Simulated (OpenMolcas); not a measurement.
# SOF2: results and run times by method

SOF2 has 4 atoms, and is taken here with a charge of −1 and with spin multiplicity 2. A run at the TPSS0/def2-TZVPPD level (171 basis functions) needed 64 s in OpenMolcas, on 1 thread of an Arm Neoverse V1. Every run below took under five minutes.

Neighbour distances: S–F 1.59 Å, S–O 1.42 Å. Single points, run with OpenMolcas 26.06. Settings: unrestricted. Hardware for each run: 1 thread of an Arm Neoverse V1.

| Method | Basis | Energy (hartree) | Wall time | Notes |
| --- | --- | --- | --- | --- |
| B97-2 | ANO-R2 (138 functions) | −674.44394 | 71 s | DKH4 |
| TPSS0 | def2-TZVPPD (171 functions) | −673.15937 | 64 s | RICD fitting |

No cost ratio is given, since the runs differ in settings. The highest filled level lies above zero in at least one run, where the extra charge is then held only by the finite basis.

The TPSS0/def2-TZVPPD run was launched with `pymolcas job.input > job.log`.

Times are wall-clock times, each measured once on a shared host, where other jobs can slow it. Results belong to these settings; their convergence is not shown here.
